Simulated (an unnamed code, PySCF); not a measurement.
What r²SCAN cost for CH11NO2Si3

CH11NO2Si3 (SMILES NC[SiH2]O[SiH2]O[SiH3]) has 18 atoms, and is taken here as neutral and with spin multiplicity 1.

Neighbour distances include: Si–O 1.61 to 1.62 Å, Si–C 1.92 Å, C–N 1.47 Å, Si–H 1.46 to 1.47 Å. Single points, run with the unnamed code. Hardware for each run: 4 threads of an AMD EPYC 9R45 (Zen 5).

Method     Basis                     Energy (hartree)  Wall time  Notes
r²SCAN-D4  def2-SVP (165 functions)  −1117.86978       0.84 s     no search from other starts
HF         STO-3G (58 functions)     −1102.12022       0.14 s

No ratio is drawn from the two times, since the runs differ in settings.

Another geometry was used too. Neighbour distances include: Si–O 1.62 Å, Si–C 1.92 Å, C–N 1.46 Å, Si–H 1.45 to 1.47 Å. TDDFT calculation with polarisability and fields on a grid, computed with PySCF 2.14.0 (with in-house routines). Settings: def2-SVPD (246 functions); density fitting; PBE0 (6 singlets and 2 triplets). Result: lowest singlet excitation 5.44 eV, HOMO–LUMO gap 6.51 eV.

The r²SCAN-D4/def2-SVP run was launched with:
    dft run input.yaml --threads 4 --pin off --max-ram 7830MiB --events-out events.jsonl --progress --plain --runs-dir runs

Each time is the wall time of a single run on a shared host, where other jobs can slow it. The times of the unnamed code are those of a development build of December 2026. Unless noted, its times include a search for a lower state from other starts. The results hold for the settings shown, and need not be converged.
